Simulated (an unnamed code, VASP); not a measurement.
# Ba5Sr3O8: results and run times by method

The system is a periodic cell of composition Ba5Sr3O8. A run at the HSE06 level (64 atoms, 1×1×1 k mesh) finished in 26 s in the unnamed code, on one NVIDIA GB300 GPU and 8 threads of an Arm Neoverse V2.

Cell: 64 atoms, space group P1, edges of 10.715 Å, angles of 90°, 19.22 Å³ per atom. Single point with forces, populations and analysis of states, computed with the unnamed code. Settings: plane waves to 420 eV with PAW; a 1×1×1 k mesh; no spin polarisation. HSE06 took 26 s on one NVIDIA GB300 GPU and 8 threads of an Arm Neoverse V2. Result: gap 3.43 eV, largest force 0.100 eV/Å.

The cell is the same as above. Single point with forces and stress, run with VASP 6.6.1. Settings: plane waves to 600 eV with PAW (Ba_sv, O, Sr_sv); a 1×1×1 shifted k mesh; no spin polarisation; symmetry off. PBEsol result: gap 2.67 eV, pressure 1.6 GPa, largest force 0.118 eV/Å.

The HSE06 run was launched with `dft run in.yaml --threads 8 --pin off --max-ram 118750MiB --runs-dir r --events-out ev --progress --plain --backend cuda --devices 0,`.

Each time is the wall time of a single run on a host shared with other jobs, which makes it rough. Other jobs may have used the GPU too. The times of the unnamed code are those of a development build of December 2026. Gaps are read on the k mesh, which can miss the band edges. The results hold for the settings shown, and need not be converged.
